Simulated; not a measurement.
# SiHS: results and run times by method

SiHS has 3 atoms, and is taken here as neutral and with spin multiplicity 2. A run at the RPA@PBE/cc-pVTZ level (82 basis functions) took 9.0 s, on 1 thread of an AMD EPYC 7R13 (Zen 3). Every run below took under a minute.

Neighbour distances: Si–S 2.17 Å, Si–H 1.50 Å. Single points, computed with an electronic-structure code. Settings: cc-pVTZ (82 functions); unrestricted. Hardware for each run: 1 thread of an AMD EPYC 7R13 (Zen 3).

| Method | Energy (hartree) | Correlation energy (hartree) | Wall time | Notes |
| --- | --- | --- | --- | --- |
| PBE | −687.94812 | – | 6.0 s |  |
| r²SCAN | −688.20949 | – | 6.5 s |  |
| HF | −687.03144 | – | 9.0 s |  |
| B3LYP | −688.30293 | – | 2.4 s |  |
| PBE0 | −687.99905 | – | 3.1 s |  |
| ωB97M-V | −688.21538 | – | 12 s |  |
| B2PLYP | −688.01691 | – | 6.0 s | 10 frozen orbitals |
| RPA@PBE | −687.49082 | −0.49376 | 9.0 s | 10 frozen orbitals |

No ratio to PBE is drawn for the higher levels, because of searches for a lower state. ⟨S²⟩ of the unrestricted determinant reaches 1.05, against 0.75 for a pure spin state.

Another geometry was used too. Neighbour distances: Si–S 1.95 Å, Si–H 1.52 Å. Single points, computed with an electronic-structure code. Settings: def2-TZVPP; unrestricted. Each one ran with 2 threads of a virtual AMD Turin (Zen 5).

| Method | Energy (hartree) | Correlation energy (hartree) | Wall time | Notes |
| --- | --- | --- | --- | --- |
| PBE-D4 | −687.95659 | – | 0.97 s |  |
| CCSD(T) | −687.34651 | −0.30792 | 4.7 s | 10 frozen orbitals |

No cost ratio is given, since the runs differ in settings.

The RPA@PBE/cc-pVTZ run was launched with `dft run in.yaml --threads 1 --pin off --events-out ev --progress --plain --max-ram 4096MiB --backend cpu`.

Times are wall-clock times, each measured once on a host shared with other jobs, which makes it rough. The program was a development build of December 2026, and later builds may differ in speed. Unless noted, its times include a search for a lower state from other starts. The results hold for the settings shown, and need not be converged.
